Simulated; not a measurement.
# What PBEsol and r²SCAN cost for Na3AgO2

The system is a crystal of composition Na3AgO2. A relaxation of cell and atoms at the r²SCAN+rVV10 level (6 atoms, 8×8×2 k mesh) took 25 s, on 2 threads of an AMD EPYC 9R45 (Zen 5).

Starting cell: 6 atoms, space group P4/mmm, edges of 2.857, 2.857 and 10.566 Å, angles of 90°, 14.37 Å³ per atom. Relaxation of cell and atoms, run with an electronic-structure code. Further output: fields on a grid. Settings: plane waves to 500 eV with PAW; an 8×8×2 k mesh; no spin polarisation. r²SCAN+rVV10 took 25 s on 2 threads of an AMD EPYC 9R45 (Zen 5). Result: relaxed volume 14.16 Å³/atom, no gap.

Starting cell: 6 atoms, space group P4/mmm, edges of 3.039, 3.039 and 9.314 Å, angles of 90°, 14.34 Å³ per atom. Relaxation of cell and atoms, run with an electronic-structure code. Settings: plane waves to 420 eV with PAW; an 8×8×2 k mesh; no spin polarisation. PBEsol took 13 s on 2 threads of an AMD EPYC 9R45 (Zen 5). Result: relaxed volume 14.37 Å³/atom, no gap.

The r²SCAN+rVV10 run was launched with `dft run input.yaml --threads 2 --pin off --max-ram 2211MiB --backend cpu --events-out ev --progress --plain --runs-dir out`.

Times are wall-clock times, each measured once on a shared host, where other jobs can slow it. The times of the program are those of a development build of December 2026. The results hold for the settings shown, and need not be converged.
